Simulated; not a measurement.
# ZnH2S2 at 11 levels of theory: results, times and hardware

ZnH2S2 has 5 atoms, and is taken here as neutral and with spin multiplicity 1. A run at the CCSD(T)/def2-QZVPP level (300 basis functions) finished in 3.3 s, on one NVIDIA H100 GPU and 4 threads of an AMD EPYC 7R13 (Zen 3). Every run below took under a minute.

Neighbour distances: Zn–S 2.16 Å, S–H 1.34 Å. The geometry need not be a minimum. Single points, computed with an electronic-structure code. Each one ran with 8 threads of an Arm Neoverse N1.

| Method | Basis | Energy (hartree) | Correlation energy (hartree) | HOMO–LUMO gap (eV) | Wall time | Notes |
| --- | --- | --- | --- | --- | --- | --- |
| LDA | def2-TZVPP (176 functions) | −2571.43649 | – | – | 0.86 s |  |
| PBE-D4 | def2-TZVPP (176 functions) | −2576.47408 | – | – | 1.1 s |  |
| B97M-V | def2-TZVPP (176 functions) | −2576.52138 | – | – | 4.6 s |  |
| r²SCAN-D4 | def2-TZVPP (176 functions) | −2577.01445 | – | – | 2.7 s |  |
| B3LYP-D4 | def2-TZVPP (176 functions) | −2577.17411 | – | – | 1.6 s |  |
| PBE0-D4 | def2-TZVPP (176 functions) | −2576.55756 | – | 6.56 | 1.7 s |  |
| ωB97M-V | def2-TZVPP (176 functions) | −2576.93703 | – | – | 4.4 s |  |
| B2PLYP | def2-TZVPP (176 functions) | −2576.54571 | – | – | 2.7 s | 19 frozen orbitals |
| MP2 | def2-QZVPP (300 functions) | −2575.12299 | −0.92748 | – | 6.0 s | 19 frozen orbitals |
| RPA@PBE | def2-TZVPP (176 functions) | −2575.30356 | −1.23783 | – | 2.3 s | 19 frozen orbitals |
| CCSD(T) | def2-TZVPP (176 functions) | −2575.00903 | −0.87846 | – | 19 s | 19 frozen orbitals |

With matching settings and hardware, B2PLYP/def2-TZVPP took about 2.5 times as long as PBE-D4/def2-TZVPP, RPA@PBE/def2-TZVPP about 2.1 times and CCSD(T)/def2-TZVPP about 17 times. No ratio to PBE-D4/def2-TZVPP is drawn for MP2/def2-QZVPP, since the runs differ in settings.

Neighbour distances: Zn–S 2.16 Å, S–H 1.34 Å. The geometry need not be a minimum. Single points, computed with an electronic-structure code.

| Method | Basis | Energy (hartree) | Correlation energy (hartree) | Wall time | Hardware | Notes |
| --- | --- | --- | --- | --- | --- | --- |
| PBE-D4 | def2-TZVPP (176 functions) | −2576.47408 | – | 0.75 s | 4 threads, AMD EPYC 7R13 (Zen 3) |  |
| CCSD(T) | def2-QZVPP (300 functions) | −2575.14254 | −0.94705 | 3.3 s | 1 × NVIDIA H100 + 4 threads, AMD EPYC 7R13 (Zen 3) | 19 frozen orbitals |

No ratio is drawn from the two times, since the runs differ in hardware and settings.

The CCSD(T)/def2-QZVPP run was launched with `dft run in.yaml --threads 4 --pin off --events-out ev --progress --plain --max-ram 63488MiB --backend cuda --devices 0, --max-vram 37GiB`.

Times are wall-clock times, each measured once on a shared host, where other jobs can slow it. Other jobs may have used the GPU too. The times of the program are those of a development build of December 2026. Unless noted, its times include a search for a lower state from other starts. The results hold for the settings shown, and need not be converged.
